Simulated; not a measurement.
CH5InSe: results and run times by method

CH5InSe (SMILES [CH3][InH][SeH]) has 8 atoms, and is taken here as neutral and with spin multiplicity 3, which need not be its ground state. A run at the PBE0/def2-TZVPD level (195 basis functions) took 39 s, on 2 threads of an Intel Xeon Platinum 8375C (Ice Lake). Every run below took under a minute.

Neighbour distances include: In–Se 2.53 Å, In–C 2.16 Å, In–H 1.73 Å, Se–H 1.47 Å. Single point, run with an electronic-structure code. Settings: def2-TZVPD (195 functions); unrestricted; core potential. PBE0 took 39 s on 2 threads of an Intel Xeon Platinum 8375C (Ice Lake). Result: energy −2632.34950 hartree.

Another geometry was used too. Neighbour distances include: In–Se 2.53 Å, In–C 2.22 Å, In–H 1.74 Å, Se–H 1.44 Å. Single point, run with an electronic-structure code. Settings: def2-SVP (97 functions); unrestricted; no search from other starts; core potential. r²SCAN-D4 took 3.9 s on 2 threads of an Intel Xeon Platinum 8375C (Ice Lake). Result: energy −2632.37766 hartree.

The PBE0/def2-TZVPD run was launched with:
    dft run input.yaml --threads 2 --pin off --max-ram 5220MiB --events-out events.jsonl --progress --plain --runs-dir runs

Times are wall-clock times, each measured once on a host shared with other jobs, which makes it rough. The times of the program are those of a development build of December 2026. Unless noted, its times include a search for a lower state from other starts. Results belong to these settings; their convergence is not shown here.
